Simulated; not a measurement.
# How long does CCSD(T) take for C4H8S?

C4H8S (SMILES CC(C)C=S) has 13 atoms, and is taken here as neutral and with spin multiplicity 1. A run at the CCSD(T)/def2-TZVPP level (278 basis functions) took 4.0 min, on 4 threads of an Arm Neoverse V1. Every run below took under five minutes.

Neighbour distances: C–S 1.61 Å, C–C 1.49 to 1.53 Å, C–H 1.09 to 1.10 Å. Single points, run with an electronic-structure code. Each run used 4 threads of an Arm Neoverse V1.

| Method | Basis | Energy (hartree) | Correlation energy (hartree) | HOMO–LUMO gap (eV) | Dipole (D) | Wall time | Notes |
| --- | --- | --- | --- | --- | --- | --- | --- |
| LDA | def2-TZVPP (278 functions) | −552.62042 | – | 2.12 | – | 1.6 s |  |
| BLYP-D4 | def2-TZVPP (278 functions) | −555.41469 | – | 2.20 | – | 2.6 s |  |
| B97M-V | def2-TZVPP (278 functions) | −555.38889 | – | 2.68 | – | 12 s |  |
| r²SCAN-D4 | def2-TZVPP (278 functions) | −555.35873 | – | 2.53 | 2.63 | 5.5 s | also forces |
| HSE06-D4 | def2-TZVPP (278 functions) | −555.13856 | – | 3.58 | – | 3.8 s |  |
| PBE0-D4 | def2-TZVPP (278 functions) | −555.15646 | – | 4.37 | – | 3.6 s |  |
| r²SCAN0-D4 | def2-TZVPP (278 functions) | −555.34059 | – | 4.57 | – | 6.0 s |  |
| B2PLYP | def2-TZVPP (278 functions) | −555.20623 | – | – | – | 8.0 s | 9 frozen orbitals |
| MP2 | def2-QZVPP (538 functions) | −554.64504 | −0.91817 | – | – | 38 s | 9 frozen orbitals |
| RPA@PBE | def2-TZVPP (278 functions) | −555.09991 | −1.44355 | – | – | 7.5 s | 9 frozen orbitals |
| CCSD(T) | def2-TZVPP (278 functions) | −554.66307 | −0.95465 | – | – | 4.0 min | 9 frozen orbitals |

With matching settings and hardware, B2PLYP/def2-TZVPP took about 5.2 times as long as LDA/def2-TZVPP, RPA@PBE/def2-TZVPP about 4.8 times and CCSD(T)/def2-TZVPP about 150 times. No ratio to LDA/def2-TZVPP is drawn for r²SCAN-D4/def2-TZVPP or MP2/def2-QZVPP, since the runs differ in settings.

The CCSD(T)/def2-TZVPP run was launched with `dft run in.yaml --threads 4 --pin off --events-out ev --progress --plain --max-ram 10444MiB`.

Each time is the wall time of a single run on a shared host, where other jobs can slow it. The times of the program are those of a development build of December 2026. Unless noted, its times include a search for a lower state from other starts. Results belong to these settings; their convergence is not shown here.
